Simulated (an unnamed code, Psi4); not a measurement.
The cost of calculations on CH5GaO2

CH5GaO2 has 9 atoms, and is taken here with a charge of −1 and with spin multiplicity 2.

Neighbour distances: Ga–O 1.87 to 1.89 Å, Ga–C 2.04 Å, O–H 0.97 Å, C–H 1.10 to 1.11 Å. Single points, computed with the unnamed code. Settings: def2-SVP (99 functions); unrestricted. Each one ran with 1 thread of an Arm Neoverse V2.

Method  Energy (hartree)  Wall time
PBE     −2115.56288       5.1 s
HF      −2113.39247       2.6 s

Another geometry was used too. Neighbour distances: Ga–O 1.81 Å, Ga–C 1.95 Å, O–H 0.96 Å, C–H 1.10 Å. Single point, run with Psi4 1.11. Settings: def2-SVPD (144 functions); unrestricted; density fitting. B3LYP result: energy −2116.15258 hartree.

The highest filled level lies above zero in at least one run, where the extra charge is then held only by the finite basis.

The B3LYP/def2-SVPD run was launched with:
    python job.py

Each time is the wall time of a single run on a shared host, where other jobs can slow it. The unnamed code was a development build of December 2026, and later builds may differ in speed. Unless noted, its times include a search for a lower state from other starts. The results hold for the settings shown, and need not be converged.
